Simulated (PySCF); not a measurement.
# What ωB97X-D and PBE0 cost for C6H14OSSe

C6H14OSSe (SMILES CCOCSCC[Se]C) has 23 atoms, and is taken here as neutral and with spin multiplicity 1. A run at the PBE0/6-31G* level (176 basis functions) needed 21 s in PySCF, on 1 thread of an Arm Neoverse V2. Every run below took under a minute.

Neighbour distances include: C–Se 1.95 to 1.98 Å, C–S 1.82 to 1.84 Å, C–O 1.38 to 1.42 Å, C–C 1.51 to 1.52 Å. NMR calculation, run with PySCF 2.14.0 (with in-house routines). Settings: 6-31G* (176 functions); density fitting. ωB97X-D took 52 s on 1 thread of an Arm Neoverse V2. Result: mean C shielding 156.5 ppm, mean H shielding 29.80 ppm, HOMO–LUMO gap 10.16 eV.

The geometry is the same as above. Single point, run with PySCF 2.14.0 (with in-house routines). Settings: 6-31G* (176 functions); density fitting. PBE0 took 21 s on 1 thread of an Arm Neoverse V2. Result: energy −3110.90375 hartree, HOMO–LUMO gap 6.52 eV, dipole 2.39 D.

Times are wall-clock times, each measured once on a shared host, where other jobs can slow it. Results belong to these settings; their convergence is not shown here.
